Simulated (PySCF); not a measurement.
What KT3 and PBE0 cost for C3H7F3OSi

C3H7F3OSi (SMILES CCO[SiH2]C(F)(F)F) has 15 atoms, and is taken here as neutral and with spin multiplicity 1. An NMR calculation at the PBE0/pcSseg-1 level (178 basis functions) took 48 s in PySCF, on 1 thread of an Arm Neoverse N1.

Neighbour distances include: Si–O 1.65 Å, Si–C 1.93 Å, C–F 1.34 to 1.35 Å, C–O 1.42 Å. NMR calculations, run with PySCF 2.14.0 (with in-house routines). Settings: pcSseg-1 (178 functions); density fitting. Hardware for each run: 1 thread of an Arm Neoverse N1.

Method  Mean C shielding (ppm)  Mean H shielding (ppm)  HOMO–LUMO gap (eV)  Wall time  Notes
KT3     110.3                   28.31                   6.35                52 s
PBE0    112.1                   28.19                   8.68                48 s       continuum solvent, chloroform; also field gradients

No ratio is drawn from the two times, since the runs differ in settings.

Times are wall-clock times, each measured once on a shared host, where other jobs can slow it. Results belong to these settings; their convergence is not shown here.
